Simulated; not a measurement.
# Timings for C2H4BI: HF and r²SCAN

C2H4BI (SMILES BI.C#C) has 8 atoms, and is taken here as neutral and with spin multiplicity 1. A run at the r²SCAN-D4/def2-SVP level (88 basis functions) took 2.4 s, on 1 thread of an Arm Neoverse V1. Every run below took under ten seconds.

Neighbour distances: B–I 2.13 Å, C–C 1.21 Å, C–H 1.05 Å, B–H 1.17 Å. No bond of normal length joins C2H2 and BH2I, which come within 2.12 Å. Single points, run with an electronic-structure code. Each run used 1 thread of an Arm Neoverse V1.

| Method | Basis | Energy (hartree) | Wall time | Notes |
| --- | --- | --- | --- | --- |
| r²SCAN-D4 | def2-SVP (88 functions) | −401.04435 | 2.4 s | no search from other starts; core potential |
| HF | STO-3G (46 functions) | −6952.08194 | 0.59 s |  |

No ratio is drawn from the two times, since the runs differ in settings.

The r²SCAN-D4/def2-SVP run was launched with `dft run input.yaml --threads 1 --pin off --max-ram 2610MiB --events-out events.jsonl --progress --plain --runs-dir runs`.

Each time is the wall time of a single run on a shared host, where other jobs can slow it. The times of the program are those of a development build of December 2026. Unless noted, its times include a search for a lower state from other starts. The results hold for the settings shown, and need not be converged.
